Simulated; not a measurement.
# Timings for Sr8Zr8O23: PBEsol and HSE06

The system is a supercell of composition Sr8Zr8O23 with a charge of −1 per cell. A run at the HSE06 level (39 atoms, 1×1×1 shifted k mesh) needed 13 s, on one NVIDIA GB200 GPU and 8 threads of an Arm Neoverse V2. Every run below took under a minute.

Cell: 39 atoms, edges of 8.260 Å, angles of 90°, 14.45 Å³ per atom. Single point with forces, populations and analysis of states, computed with an electronic-structure code. Settings: plane waves to 420 eV with PAW; a 1×1×1 shifted k mesh; spin-polarised; symmetry off. HSE06 took 13 s on one NVIDIA GB200 GPU and 8 threads of an Arm Neoverse V2. Result: gap 0.62 eV, largest force 0.345 eV/Å, net moment 1.00 μB.

At one k point in this cell, the results of HSE06 may be off.

Starting cell: 39 atoms, edges of 8.260 Å, angles of 90°, 14.45 Å³ per atom. Its atoms' positions may differ from those above. Relaxation of the atoms, computed with an electronic-structure code. Further output: populations. Settings: plane waves to 420 eV with PAW; a 1×1×1 shifted k mesh; spin-polarised; symmetry off. PBEsol took 8.5 s on one NVIDIA GB200 GPU and 8 threads of an Arm Neoverse V2. Result: gap 0.19 eV, net moment 1.00 μB.

The HSE06 run was launched with `dft run in.yaml --threads 8 --pin off --max-ram 118750MiB --runs-dir r --events-out ev --progress --plain --backend cuda --devices 0, --max-vram 170GiB`.

Times are wall-clock times, each measured once on a shared host, where other jobs can slow it. Other jobs may have used the GPU too. The times of the program are those of a development build of December 2026. With spin, its times can include a search for a lower state. Gaps lie between the cell's highest filled and lowest empty level on the k mesh. The 1×1×1 mesh is coarse, and a denser one would cost more. Results belong to these settings; their convergence is not shown here.
